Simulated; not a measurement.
# C2H7OSb: results and run times by method

C2H7OSb (SMILES CO[CH2][SbH2]) has 11 atoms, and is taken here as neutral and with spin multiplicity 1. A run at the CCSD(T)/def2-TZVPP level (241 basis functions) took 3.4 min, on 4 threads of an Arm Neoverse V2.

Neighbour distances: C–Sb 2.17 Å, C–O 1.40 Å, Sb–H 1.71 Å, C–H 1.09 to 1.10 Å. Single points, run with an electronic-structure code. Settings: core potential. Each run used 4 threads of an Arm Neoverse V2.

| Method | Basis | Energy (hartree) | Correlation energy (hartree) | HOMO–LUMO gap (eV) | Dipole (D) | Wall time | Notes |
| --- | --- | --- | --- | --- | --- | --- | --- |
| PBE-D4 | def2-TZVPP (241 functions) | −395.72592 | – | 4.99 | 1.40 | 2.9 s | also forces |
| r²SCAN-D4 | def2-TZVPP (241 functions) | −395.92452 | – | 5.53 | 1.47 | 4.8 s | also forces |
| PBE0-D4 | def2-TZVPP (241 functions) | −395.74966 | – | 6.82 | – | 2.7 s |  |
| ωB97M-V | def2-TZVPP (241 functions) | −395.80117 | – | 10.52 | 1.41 | 11 s | also forces |
| ωB97X-V | def2-TZVPP (241 functions) | −395.85129 | – | 10.88 | – | 7.5 s |  |
| B2PLYP | def2-TZVPP (241 functions) | −395.58031 | – | – | – | 5.5 s | 7 frozen orbitals |
| MP2 | def2-QZVPP (463 functions) | −395.18532 | −1.22773 | – | – | 22 s | 7 frozen orbitals |
| CCSD(T) | def2-TZVPP (241 functions) | −394.95733 | −1.00920 | – | – | 3.4 min | 7 frozen orbitals |

On like hardware and at like settings, r²SCAN-D4/def2-TZVPP took about 1.7 times as long as PBE-D4/def2-TZVPP, and ωB97M-V/def2-TZVPP about 3.8 times. No ratio to PBE-D4/def2-TZVPP is drawn for the other higher levels, since the runs differ in settings.

The CCSD(T)/def2-TZVPP run was launched with `dft run in.yaml --threads 4 --pin off --events-out ev --progress --plain --max-ram 10444MiB`.

Each time is the wall time of a single run on a host shared with other jobs, which makes it rough. The times of the program are those of a development build of December 2026. Unless noted, its times include a search for a lower state from other starts. The results hold for the settings shown, and need not be converged.
